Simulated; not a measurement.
# CuSi31 at 4 levels of theory: results, times and hardware

The system is a supercell of composition CuSi31 with a charge of −1 per cell. A run at the HSE06 level (32 atoms, 1×1×1 shifted k mesh) needed 58 s, on 8 threads of an Arm Neoverse V2, building on an earlier run. Every run below took under a minute.

Cell: 32 atoms, edges of 9.474 Å, angles of 109.5°, 20.46 Å³ per atom. Single points with forces, run with an electronic-structure code. Settings: a 1×1×1 shifted k mesh; spin-polarised; total moment held. Each one ran with 8 threads of an Arm Neoverse V2.
- LDA (plane waves to 420 eV with PAW (an earlier set)): 7.0 s; gap 0.19 eV, largest force 0.170 eV/Å, net moment 2.00 μB
- PBE (plane waves to 550 eV with PAW (an earlier set)): 11 s; gap 0.23 eV, largest force 0.005 eV/Å, net moment 2.00 μB
- r²SCAN (plane waves to 500 eV with PAW (an earlier set)): 16 s; gap 0.35 eV, largest force 0.018 eV/Å, net moment 2.00 μB
- HSE06 (plane waves to 420 eV with PAW (an earlier set); started from an earlier run; also populations, field gradients and analysis of states): 58 s; largest force 0.167 eV/Å

No ratio to PBE is drawn for r²SCAN or HSE06, since the runs differ in settings. At one k point in this cell, the results of HSE06 may be off.

The HSE06 run was launched with `dft run input.yaml --threads 8 --pin off --max-ram 19783MiB --backend cpu --events-out ev --progress --plain --runs-dir out`.

Each time is the wall time of a single run on a shared host, where other jobs can slow it. The times of the program are those of a development build of December 2026. With spin, its times can include a search for a lower state. Gaps lie between the cell's highest filled and lowest empty level on the k mesh. The 1×1×1 mesh is coarse, and a denser one would cost more. Results belong to these settings; their convergence is not shown here.
